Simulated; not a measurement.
# What PBEsol and r²SCAN cost for SnSi2N4

The system is a crystal of composition SnSi2N4. A relaxation of cell and atoms at the r²SCAN+rVV10 level (7 atoms, 8×8×6 k mesh) needed 3.7 min, on 4 threads of an Arm Neoverse V1. Every run below took under five minutes.

Starting cell: 7 atoms, space group C2/m, edges of 5.580, 5.580 and 4.748 Å, angles of 112°, 112° and 30.7°, 9.93 Å³ per atom. Relaxation of cell and atoms, computed with an electronic-structure code. Settings: plane waves to 500 eV with PAW; an 8×8×6 k mesh; no spin polarisation. r²SCAN+rVV10 took 3.7 min on 4 threads of an Arm Neoverse V1. Result: relaxed volume 11.52 Å³/atom, gap 3.59 eV.

Starting cell: 7 atoms, space group C2/m, edges of 5.246, 5.246 and 4.011 Å, angles of 90.9°, 90.9° and 64.2°, 14.19 Å³ per atom. Relaxation of cell and atoms, run with an electronic-structure code. Further output: fields on a grid. Settings: plane waves to 420 eV with PAW; a 4×4×6 k mesh; no spin polarisation. PBEsol took 43 s on 4 threads of an Arm Neoverse V1. Result: relaxed volume 10.88 Å³/atom, no gap.

The r²SCAN+rVV10 run was launched with `dft run input.yaml --threads 4 --pin off --max-ram 4608MiB --backend cpu --events-out ev --progress --plain --runs-dir out`.

Times are wall-clock times, each measured once on a shared host, where other jobs can slow it. The program was a development build of December 2026, and later builds may differ in speed. Gaps are read on the k mesh, which can miss the band edges. Results belong to these settings; their convergence is not shown here.
